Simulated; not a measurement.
# C4H9ClMg: results and run times by method

C4H9ClMg has 15 atoms, and is taken here as neutral and with spin multiplicity 1. A run at the r²SCAN-D4/def2-SVP level (137 basis functions) finished in 3.6 s, on 2 threads of an Arm Neoverse V1. Every run below took under ten seconds.

Neighbour distances include: Mg–Cl 2.18 Å, Mg–C 2.55 to 2.60 Å, C–C 1.33 to 1.50 Å, Mg–H 1.57 Å. Single points, run with an electronic-structure code. Each one ran with 2 threads of an Arm Neoverse V1.

| Method | Basis | Energy (hartree) | Wall time | Notes |
| --- | --- | --- | --- | --- |
| r²SCAN-D4 | def2-SVP (137 functions) | −817.68128 | 3.6 s | no search from other starts |
| HF | STO-3G (47 functions) | −806.62059 | 0.28 s |  |

No ratio is drawn from the two times, since the runs differ in settings.

The r²SCAN-D4/def2-SVP run was launched with `dft run input.yaml --threads 2 --pin off --max-ram 4350MiB --events-out events.jsonl --progress --plain --runs-dir runs`.

Times are wall-clock times, each measured once on a host shared with other jobs, which makes it rough. The program was a development build of December 2026, and later builds may differ in speed. Unless noted, its times include a search for a lower state from other starts. The results hold for the settings shown, and need not be converged.
